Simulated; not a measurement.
# Timings for AlAs: PBEsol and PBE0

The system is a periodic cell of composition AlAs. A run at the PBE0 level (64 atoms, 1×1×1 k mesh) needed 41 s, on one NVIDIA GB300 GPU and 8 threads of an Arm Neoverse V2. Every run below took under a minute.

Cell: 64 atoms, space group P1, edges of 11.348 Å, angles of 90°, 22.83 Å³ per atom. Single points with forces, populations and analysis of states, run with an electronic-structure code. Settings: plane waves to 420 eV with PAW; a 1×1×1 k mesh; no spin polarisation. Hardware for each run: one NVIDIA GB300 GPU and 8 threads of an Arm Neoverse V2.

| Method | Gap (eV) | Largest force (eV/Å) | Wall time | Notes |
| --- | --- | --- | --- | --- |
| PBEsol | 0.64 | 8.571 | 6.4 s | also stress |
| PBE0 | 1.97 | 9.027 | 41 s |  |

No cost ratio is given, since the runs differ in settings. From PBEsol to PBE0 the gap goes from 0.64 to 1.97 eV. The forces show that the atoms are well away from equilibrium.

Times are wall-clock times, each measured once on a shared host, where other jobs can slow it. Other jobs may have used the GPU too. The times of the program are those of a development build of December 2026. Gaps are read on the k mesh, which can miss the band edges. Results belong to these settings; their convergence is not shown here.
